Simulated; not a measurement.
# K4Na4 at 6 levels of theory: results, times and hardware

K4Na4 has 8 atoms, and is taken here as neutral and with spin multiplicity 1. A run at the CCSD(T)/def2-SVP level (156 basis functions) needed 2.9 min, on 4 threads of an Arm Neoverse N1, building on an earlier run. Every run below took under five minutes.

Neighbour distances: K–K 4.16 to 4.60 Å, K–Na 3.76 to 4.45 Å, Na–Na 3.40 to 3.87 Å. Single points, computed with an electronic-structure code. Settings: no search from other starts; started from an earlier run. Hardware for each run: 4 threads of an Arm Neoverse N1.

| Method | Basis | Energy (hartree) | Correlation energy (hartree) | HOMO–LUMO gap (eV) | Dipole (D) | Wall time | Notes |
| --- | --- | --- | --- | --- | --- | --- | --- |
| PBE | def2-TZVP (260 functions) | −3047.58714 | – | 0.75 | 1.59 | 15 s | also forces |
| r²SCAN | def2-TZVP (260 functions) | −3048.62187 | – | 0.82 | – | 32 s |  |
| B3LYP | def2-TZVP (260 functions) | −3049.00863 | – | 1.32 | – | 26 s |  |
| BHLYP | def2-TZVP (260 functions) | −3048.88220 | – | 2.15 | – | 31 s |  |
| PBE0 | def2-TZVP (260 functions) | −3047.82552 | – | 1.46 | – | 25 s |  |
| CCSD(T) | def2-SVP (156 functions) | −3043.86224 | −0.36323 | – | – | 2.9 min | 24 frozen orbitals |

No ratio to PBE/def2-TZVP is drawn for the higher levels, since the runs differ in settings.

The CCSD(T)/def2-SVP run was launched with `dft run in.yaml --threads 4 --pin off --events-out ev --progress --plain --max-ram 4787MiB`.

Each time is the wall time of a single run on a host shared with other jobs, which makes it rough. The times of the program are those of a development build of December 2026. The results hold for the settings shown, and need not be converged.
